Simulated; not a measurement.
# Timings for NaSiHSO: HF and r²SCAN

NaSiHSO (SMILES O=[Si]=[S+][NaH-]) has 5 atoms, and is taken here as neutral and with spin multiplicity 1. A run at the r²SCAN-D4/def2-SVP level (70 basis functions) finished in 4.8 s, on 1 thread of an Intel Xeon at 2.5 GHz (Skylake/Cascade Lake).

Neighbour distances: Si–S 1.96 Å, Na–S 2.95 Å, Si–O 1.50 Å, Na–H 1.58 Å. Single points, computed with an electronic-structure code. Each one ran with 1 thread of an Intel Xeon at 2.5 GHz (Skylake/Cascade Lake).

| Method | Basis | Energy (hartree) | Wall time | Notes |
| --- | --- | --- | --- | --- |
| r²SCAN-D4 | def2-SVP (70 functions) | −925.31293 | 4.8 s | no search from other starts |
| HF | STO-3G (33 functions) | −912.85604 | 0.65 s |  |

No ratio is drawn from the two times, since the runs differ in settings.

The r²SCAN-D4/def2-SVP run was launched with `dft run input.yaml --threads 1 --pin off --max-ram 2610MiB --events-out events.jsonl --progress --plain --runs-dir runs`.

Each time is the wall time of a single run on a host shared with other jobs, which makes it rough. The program was a development build of December 2026, and later builds may differ in speed. Unless noted, its times include a search for a lower state from other starts. Results belong to these settings; their convergence is not shown here.
